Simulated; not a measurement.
# Timings for C4H5BrO2: HF and r²SCAN

C4H5BrO2 (SMILES O=COCC=CBr) has 12 atoms, and is taken here as neutral and with spin multiplicity 1. A run at the r²SCAN-D4/def2-SVP level (141 basis functions) finished in 1.4 s, on 4 threads of an Arm Neoverse V2. Every run below took under ten seconds.

Neighbour distances: C–Br 1.89 Å, C–O 1.19 to 1.43 Å, C–C 1.32 to 1.50 Å, C–H 1.08 to 1.10 Å. Single points, computed with an electronic-structure code. Each run used 4 threads of an Arm Neoverse V2.
- r²SCAN-D4 (def2-SVP, 141 functions; no search from other starts): 1.4 s; energy −2879.29898 hartree
- HF (STO-3G, 53 functions): 0.18 s; energy −2844.82300 hartree

No ratio is drawn from the two times, since the runs differ in settings.

The r²SCAN-D4/def2-SVP run was launched with `dft run input.yaml --threads 4 --pin off --max-ram 7830MiB --events-out events.jsonl --progress --plain --runs-dir runs`.

Each time is the wall time of a single run on a host shared with other jobs, which makes it rough. The program was a development build of December 2026, and later builds may differ in speed. Unless noted, its times include a search for a lower state from other starts. The results hold for the settings shown, and need not be converged.
